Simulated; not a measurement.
Sr2O2 at 6 levels of theory: results, times and hardware

Sr2O2 has 4 atoms, and is taken here with a charge of +1 and with spin multiplicity 2. A run at the CCSD(T)/def2-TZVPP level (142 basis functions) needed 92 s, on 4 threads of an Arm Neoverse V2, building on an earlier run.

Neighbour distances: Sr–Sr 3.75 Å, Sr–O 2.26 Å, O–O 1.52 Å. Single points, computed with an electronic-structure code. Settings: unrestricted; no search from other starts; core potential; started from an earlier run. Hardware for each run: 4 threads of an Arm Neoverse V2.

Method      Basis                       Energy (hartree)  Correlation energy (hartree)  Wall time  Notes
LDA         def2-TZVP (128 functions)   −210.52097        –                             0.90 s
PBE-D4      def2-TZVP (128 functions)   −211.63792        –                             2.0 s      also forces
r²SCAN-D4   def2-TZVP (128 functions)   −211.74035        –                             3.9 s
PBE0-D4     def2-TZVP (128 functions)   −211.60580        –                             2.8 s
r²SCANh-D4  def2-TZVP (128 functions)   −211.70934        –                             4.0 s
CCSD(T)     def2-TZVPP (142 functions)  −211.28804        −0.93328                      92 s       2 frozen orbitals

No ratio to PBE-D4/def2-TZVP is drawn for the higher levels, since the runs differ in settings.

The CCSD(T)/def2-TZVPP run was launched with:
    dft run in.yaml --threads 4 --pin off --events-out ev --progress --plain --max-ram 3916MiB

Each time is the wall time of a single run on a shared host, where other jobs can slow it. The program was a development build of December 2026, and later builds may differ in speed. The results hold for the settings shown, and need not be converged.
